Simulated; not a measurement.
# How long does B3LYP take for CH6BNSe?

CH6BNSe (SMILES BC(N)[SeH]) has 10 atoms, and is taken here as neutral and with spin multiplicity 1. A geometry optimisation at the B3LYP/def2-SVP level (104 basis functions) finished in 46 s, on 2 threads of an Intel Xeon at 2.8 GHz (Skylake/Cascade Lake). Every run below took under a minute.

Neighbour distances at the start include: C–Se 1.97 Å, C–N 1.46 Å, B–C 1.53 Å, Se–H 1.51 Å. Geometry optimisations, run with an electronic-structure code. Settings: def2-SVP (104 functions).

| Method | Energy (hartree) | Dipole (D) | Wall time | Hardware |
| --- | --- | --- | --- | --- |
| B3LYP | −2522.52482 | 5.13 | 46 s | 2 threads, Intel Xeon at 2.8 GHz (Skylake/Cascade Lake) |
| PBE0 | −2522.05191 | 4.89 | 37 s | 2 threads, Intel Xeon Platinum 8488C (Sapphire Rapids) |

No ratio is drawn from the two times, since the runs differ in hardware and settings.

The B3LYP run was launched with `dft run input.yaml --threads 2 --pin off --max-ram 3072MiB --backend cpu --events-out ev --progress --plain --runs-dir out`.

Each time is the wall time of a single run on a host shared with other jobs, which makes it rough. The times of the program are those of a development build of December 2026. Unless noted, its times include a search for a lower state from other starts. Results belong to these settings; their convergence is not shown here.
